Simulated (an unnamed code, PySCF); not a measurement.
# Timings for C4H3FN2: KT3 and more

C4H3FN2 (SMILES Fc1cnccn1) has 10 atoms, and is taken here as neutral and with spin multiplicity 1.

Neighbour distances: C–F 1.33 Å, C–N 1.30 to 1.33 Å, C–C 1.38 to 1.39 Å, C–H 1.08 to 1.09 Å. NMR calculations, run with PySCF 2.14.0 (with in-house routines). Settings: pcSseg-2 (294 functions); density fitting. Hardware for each run: 1 thread of an Intel Xeon Platinum 8259CL (Cascade Lake).

| Method | Mean C shielding (ppm) | Mean H shielding (ppm) | HOMO–LUMO gap (eV) | Wall time | Notes |
| --- | --- | --- | --- | --- | --- |
| KT3 | 39.4 | 23.30 | 3.84 | 2.3 min |  |
| B97-2 | 33.1 | 23.08 | 5.73 | 69 s |  |
| PBE0 | 30.8 | 22.89 | 6.05 | 83 s | also field gradients |
| ωB97X-D | 29.5 | 22.99 | 9.75 | 1.7 min |  |

On like hardware and at like settings, ωB97X-D took about 0.76 times as long as KT3. A ratio under one can come from fewer iterations or a quieter host. No ratio to KT3 is drawn for PBE0, since the runs differ in settings.

Another geometry was used too. Neighbour distances: C–F 1.33 Å, C–N 1.31 to 1.34 Å, C–C 1.40 Å, C–H 1.09 Å. Single points, computed with the unnamed code. Each one ran with 2 threads of an Intel Xeon.

| Method | Basis | Energy (hartree) | Correlation energy (hartree) | Notes |
| --- | --- | --- | --- | --- |
| MP2 | def2-TZVPP (259 functions) | −362.93282 | −1.25540 | 7 frozen orbitals |
| CCSD(T) | def2-SVP (113 functions) | −362.33101 | −1.07545 | 7 frozen orbitals |

Another geometry was used too. Neighbour distances: C–F 1.33 Å, C–N 1.31 to 1.33 Å, C–C 1.39 Å, C–H 1.08 Å. Single point, computed with the unnamed code. Settings: def2-SVP (113 functions); no search from other starts; r²SCAN-D4 on 2 threads of an Intel Xeon. Result: energy −363.09901 hartree.

The MP2/def2-TZVPP run was launched with `dft run input.yaml --threads 2 --pin off --max-ram 4350MiB --events-out events.jsonl --progress --plain --runs-dir runs`.

Times are wall-clock times, each measured once on a host shared with other jobs, which makes it rough. The unnamed code was a development build of December 2026. Results belong to these settings; their convergence is not shown here.
